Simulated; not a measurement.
# Si2NH5Cl at 2 levels of theory: results, times and hardware

Si2NH5Cl has 9 atoms, and is taken here as neutral and with spin multiplicity 2. A geometry optimisation at the PBE0/def2-SVP level (93 basis functions) needed 61 s, on one NVIDIA H100 GPU and 1 thread of an AMD EPYC 7R13 (Zen 3). Every run below took under five minutes.

Neighbour distances at the start include: Si–Cl 2.09 Å, Si–Si 2.75 Å, Si–N 1.63 to 1.71 Å, Si–H 1.42 to 1.53 Å. Geometry optimisations, computed with an electronic-structure code. Settings: def2-SVP (93 functions); unrestricted.
- PBE-D4: 13 s on 4 threads of an Intel Xeon 6975P-C (Granite Rapids); energy −1096.05777 hartree, dipole 1.61 D
- PBE0: 61 s on one NVIDIA H100 GPU and 1 thread of an AMD EPYC 7R13 (Zen 3); energy −1096.15433 hartree, dipole 1.73 D

No cost ratio is given, since the runs differ in hardware and settings.

The PBE0 run was launched with `dft run in.yaml --threads 1 --pin off --events-out ev --progress --plain --max-ram 24576MiB --backend cuda --devices 0, --max-vram 18GiB`.

Times are wall-clock times, each measured once on a shared host, where other jobs can slow it. Other jobs may have used the GPU too. The program was a development build of December 2026, and later builds may differ in speed. Unless noted, its times include a search for a lower state from other starts. Results belong to these settings; their convergence is not shown here.
